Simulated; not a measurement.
How long does CCSD(T) take for C3H6OSe?

C3H6OSe (SMILES CC(O)=C[SeH]) has 11 atoms, and is taken here as neutral and with spin multiplicity 1. A run at the CCSD(T)/def2-TZVPP level (256 basis functions) took 5.2 min, on 4 threads of an Arm Neoverse V1.

Neighbour distances include: C–Se 1.89 Å, C–O 1.36 Å, C–C 1.34 to 1.49 Å, Se–H 1.47 Å. Single points, run with an electronic-structure code. Each one ran with 4 threads of an Arm Neoverse V1.

Method     Basis                       Energy (hartree)  Correlation energy (hartree)  HOMO–LUMO gap (eV)  Dipole (D)  Wall time  Notes
PBE-D4     def2-TZVPP (256 functions)  −2594.17158       –                             4.36                2.66        3.1 s      also forces
r²SCAN-D4  def2-TZVPP (256 functions)  −2594.64263       –                             4.81                2.77        6.5 s      also forces
PBE0-D4    def2-TZVPP (256 functions)  −2594.26061       –                             6.43                –           3.7 s
ωB97M-V    def2-TZVPP (256 functions)  −2594.54345       –                             10.46               2.70        14 s       also forces
ωB97X-V    def2-TZVPP (256 functions)  −2594.47950       –                             10.83               –           9.5 s
B2PLYP     def2-TZVPP (256 functions)  −2594.22290       –                             –                   –           7.5 s      13 frozen orbitals
MP2        def2-QZVPP (497 functions)  −2593.27527       −1.36614                      –                   –           33 s       13 frozen orbitals
CCSD(T)    def2-TZVPP (256 functions)  −2592.93924       −1.08641                      –                   –           5.2 min    13 frozen orbitals

With matching settings and hardware, r²SCAN-D4/def2-TZVPP took about 2.1 times as long as PBE-D4/def2-TZVPP, and ωB97M-V/def2-TZVPP about 4.6 times. No ratio to PBE-D4/def2-TZVPP is drawn for the other higher levels, since the runs differ in settings.

The CCSD(T)/def2-TZVPP run was launched with:
    dft run in.yaml --threads 4 --pin off --events-out ev --progress --plain --max-ram 10444MiB

Each time is the wall time of a single run on a host shared with other jobs, which makes it rough. The times of the program are those of a development build of December 2026. Unless noted, its times include a search for a lower state from other starts. The results hold for the settings shown, and need not be converged.
